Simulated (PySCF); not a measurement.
Timings for C7H9N: BLYP and PBE0

C7H9N (SMILES CC1=CCC(C#N)C1) has 17 atoms, and is taken here as neutral and with spin multiplicity 1. An NMR calculation at the PBE0/pcSseg-1 level (181 basis functions) took 38 s in PySCF, on 1 thread of an Intel Xeon Platinum 8259CL (Cascade Lake). Every run below took under a minute.

Neighbour distances: C–N 1.14 Å, C–C 1.32 to 1.55 Å, C–H 1.08 to 1.09 Å. NMR calculations with field gradients, computed with PySCF 2.14.0 (with in-house routines). Settings: density fitting. Each one ran with 1 thread of an Intel Xeon Platinum 8259CL (Cascade Lake).

Method  Basis                     Mean C shielding (ppm)  Mean H shielding (ppm)  HOMO–LUMO gap (eV)  Wall time
BLYP    6-31G (90 functions)      121.7                   30.14                   5.56                28 s
PBE0    pcSseg-1 (181 functions)  109.4                   28.89                   7.54                38 s

No ratio is drawn from the two times, since the runs differ in settings.

Times are wall-clock times, each measured once on a shared host, where other jobs can slow it. The results hold for the settings shown, and need not be converged.
